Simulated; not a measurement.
# What PBE and MP2 cost for In9

In9 has 9 atoms, and is taken here with a charge of −1 and with spin multiplicity 1. A run at the MP2/def2-SVPD level (288 basis functions) took 71 s, on 4 threads of an Arm Neoverse V1, building on an earlier run. Every run below took under five minutes.

Neighbour distances: In–In 2.93 to 3.49 Å. Single points, run with an electronic-structure code. Settings: no search from other starts; core potential; started from an earlier run. Each run used 4 threads of an Arm Neoverse V1.
- PBE-D4 (def2-SVPD, 288 functions): 18 s; energy −1711.67827 hartree, HOMO–LUMO gap 0.63 eV
- r²SCAN-D4 (def2-SVP, 234 functions; also forces): 26 s; energy −1712.23843 hartree, HOMO–LUMO gap 0.73 eV
- PBE0-D4 (def2-SVPD, 288 functions): 41 s; energy −1711.62607 hartree, HOMO–LUMO gap 1.56 eV
- MP2 (def2-SVPD, 288 functions; 36 frozen orbitals): 71 s; energy −1704.04892 hartree, correlation energy −0.95085 hartree

No ratio to PBE-D4/def2-SVPD is drawn for r²SCAN-D4/def2-SVP, PBE0-D4/def2-SVPD or MP2/def2-SVPD, because of different settings or a start from an earlier run.

The MP2/def2-SVPD run was launched with `dft run in.yaml --threads 4 --pin off --events-out ev --progress --plain --max-ram 6963MiB`.

Times are wall-clock times, each measured once on a host shared with other jobs, which makes it rough. The times of the program are those of a development build of December 2026. Results belong to these settings; their convergence is not shown here.
